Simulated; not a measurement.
The cost of calculations on C2H7AlGeO

C2H7AlGeO (SMILES [AlH2][CH]1O[CH2][GeH2]1) has 12 atoms, and is taken here as neutral and with spin multiplicity 1. A run at the CCSD(T)/def2-TZVPP level (281 basis functions) needed 7.2 min, on 4 threads of an Arm Neoverse V1. Every run below took under ten minutes.

Neighbour distances include: Ge–C 1.98 to 2.01 Å, Al–C 1.95 Å, C–O 1.43 to 1.44 Å, Ge–H 1.54 Å. Single points, computed with an electronic-structure code. Each one ran with 4 threads of an Arm Neoverse V1.

Method     Basis                       Energy (hartree)  Correlation energy (hartree)  HOMO–LUMO gap (eV)  Dipole (D)  Wall time  Notes
LDA        def2-TZVPP (281 functions)  −2469.56243       –                             3.24                –           2.0 s
BLYP-D4    def2-TZVPP (281 functions)  −2475.09035       –                             3.40                –           3.4 s
B97M-V     def2-TZVPP (281 functions)  −2474.60938       –                             3.90                –           18 s
r²SCAN-D4  def2-TZVPP (281 functions)  −2474.94757       –                             3.96                1.56        8.5 s      also forces
HF         def2-SVPD (181 functions)   −2471.42757       –                             –                   1.90        3.2 s      also forces
HSE06-D4   def2-TZVPP (281 functions)  −2474.50726       –                             4.78                –           6.0 s
PBE0-D4    def2-TZVPP (281 functions)  −2474.52167       –                             5.55                –           6.0 s
ωB97X-V    def2-TZVPP (281 functions)  −2474.79434       –                             9.76                –           14 s
B2PLYP     def2-TZVPP (281 functions)  −2474.45738       –                             –                   –           9.5 s      17 frozen orbitals
MP2        def2-QZVPP (540 functions)  −2473.22122       −1.22259                      –                   –           44 s       17 frozen orbitals
RPA@PBE    def2-TZVPP (281 functions)  −2473.36582       −1.50053                      –                   –           9.5 s      17 frozen orbitals
CCSD(T)    def2-TZVPP (281 functions)  −2472.93200       −0.98947                      –                   –           7.2 min    17 frozen orbitals

At the same numerical settings on the same kind of machine, B2PLYP/def2-TZVPP took about 4.7 times as long as LDA/def2-TZVPP, RPA@PBE/def2-TZVPP about 4.7 times and CCSD(T)/def2-TZVPP about 220 times. No ratio to LDA/def2-TZVPP is drawn for r²SCAN-D4/def2-TZVPP or MP2/def2-QZVPP, since the runs differ in settings.

The CCSD(T)/def2-TZVPP run was launched with:
    dft run in.yaml --threads 4 --pin off --events-out ev --progress --plain --max-ram 10444MiB

Times are wall-clock times, each measured once on a shared host, where other jobs can slow it. The program was a development build of December 2026, and later builds may differ in speed. Unless noted, its times include a search for a lower state from other starts. Results belong to these settings; their convergence is not shown here.
